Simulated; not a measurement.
# How long does RPA@PBE take for C10H14Br2O4V?

C10H14Br2O4V has 31 atoms, and is taken here with a charge of −1 and with spin multiplicity 3, which need not be its ground state. A run at the RPA@PBE/def2-SVP level (361 basis functions) finished in 17 s, on one NVIDIA H100 GPU and 2 threads of an AMD EPYC 7R13 (Zen 3), building on an earlier run.

Neighbour distances include: V–Br 2.53 Å, V–O 1.99 Å, C–O 1.28 Å, C–C 1.41 to 1.52 Å. Single points, computed with an electronic-structure code. Settings: unrestricted; no search from other starts. Each run used one NVIDIA H100 GPU and 2 threads of an AMD EPYC 7R13 (Zen 3).

| Method | Basis | Energy (hartree) | Correlation energy (hartree) | Wall time | Notes |
| --- | --- | --- | --- | --- | --- |
| PBE-D4 | def2-SVP (361 functions) | −6780.02689 | – | 12 s | started from an earlier run |
| r²SCAN-D4 | def2-TZVP (659 functions) | −6782.92466 | – | 16 s | density fitting; started from an earlier run |
| HF | 6-31G (235 functions) | −6773.27560 | – | 10 s |  |
| B3LYP-D4 | 6-31G (235 functions) | −6782.19284 | – | 21 s |  |
| PBE0-D4 | def2-SVP (361 functions) | −6780.24716 | – | 16 s | started from an earlier run |
| MP2 | def2-SVP (361 functions) | −6775.87613 | −2.79802 | 14 s | 37 frozen orbitals; started from an earlier run |
| RPA@PBE | def2-SVP (361 functions) | −6777.22745 | −4.43960 | 17 s | 37 frozen orbitals; started from an earlier run |

No ratio to PBE-D4/def2-SVP is drawn for the higher levels, because of different settings or a start from an earlier run. The highest filled level lies above zero in at least one run, where the extra charge is then held only by the finite basis.

The RPA@PBE/def2-SVP run was launched with `dft run in.yaml --threads 2 --pin off --events-out ev --progress --plain --max-ram 32768MiB --backend cuda --devices 0, --max-vram 18GiB`.

Times are wall-clock times, each measured once on a host shared with other jobs, which makes it rough. Other jobs may have used the GPU too. The times of the program are those of a development build of December 2026. Results belong to these settings; their convergence is not shown here.
